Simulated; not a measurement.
# How long does CCSD(T) take for C2H4MgSi?

C2H4MgSi has 8 atoms, and is taken here as neutral and with spin multiplicity 1. A run at the CCSD(T)/def2-TZVPP level (192 basis functions) took 78 s, on 2 threads of an Intel Xeon Platinum 8175M (Skylake).

Neighbour distances include: Mg–Si 2.63 Å, Si–C 1.66 Å, Mg–C 2.21 Å, C–C 1.48 Å. Single points, run with an electronic-structure code. Settings: def2-TZVPP (192 functions). Each one ran with 2 threads of an Intel Xeon Platinum 8175M (Skylake).
- PBE-D4: 4.0 s; energy −567.77485 hartree
- r²SCAN-D4: 6.0 s; energy −568.04612 hartree
- B3LYP-D4: 4.8 s; energy −568.20418 hartree
- PBE0-D4: 4.9 s; energy −567.82469 hartree, HOMO–LUMO gap 4.56 eV
- ωB97M-V: 13 s; energy −568.07604 hartree
- CCSD(T) (8 frozen orbitals): 78 s; energy −567.26825 hartree, correlation energy −0.71643 hartree

With matching settings and hardware, r²SCAN-D4 took about 1.5 times as long as PBE-D4, ωB97M-V about 3.3 times and CCSD(T) about 20 times.

The CCSD(T) run was launched with `dft run in.yaml --threads 2 --pin off --events-out ev --progress --plain --max-ram 4352MiB`.

Each time is the wall time of a single run on a shared host, where other jobs can slow it. The times of the program are those of a development build of December 2026. Unless noted, its times include a search for a lower state from other starts. The results hold for the settings shown, and need not be converged.
